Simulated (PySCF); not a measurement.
The cost of calculations on C3H4BF3NO

C3H4BF3NO (SMILES N#C[BH-](O)CC(F)(F)F) has 13 atoms, and is taken here with a charge of −1 and with spin multiplicity 1. An NMR calculation at the PBE0/pcSseg-1 level (173 basis functions) needed 32 s in PySCF, on 1 thread of an Arm Neoverse V1. Every run below took under a minute.

Neighbour distances include: C–F 1.35 to 1.39 Å, C–N 1.15 Å, B–O 1.49 Å, C–C 1.48 Å. NMR calculations, computed with PySCF 2.14.0 (with in-house routines). Settings: density fitting. Hardware for each run: 1 thread of an Arm Neoverse V1.

Method     Basis                     Mean C shielding (ppm)  Mean H shielding (ppm)  HOMO–LUMO gap (eV)  Wall time  Notes
KT3        pcSseg-1 (173 functions)  81.9                    30.81                   5.68                22 s       continuum solvent, tetrahydrofuran
BHandHLYP  6-31G (89 functions)      97.8                    32.37                   10.80               11 s       continuum solvent, benzene
PBE0       pcSseg-1 (173 functions)  78.2                    31.06                   8.05                32 s       also field gradients and fields on a grid

No ratio to KT3/pcSseg-1 is drawn for BHandHLYP/6-31G or PBE0/pcSseg-1, since the runs differ in settings.

Times are wall-clock times, each measured once on a host shared with other jobs, which makes it rough. The results hold for the settings shown, and need not be converged.
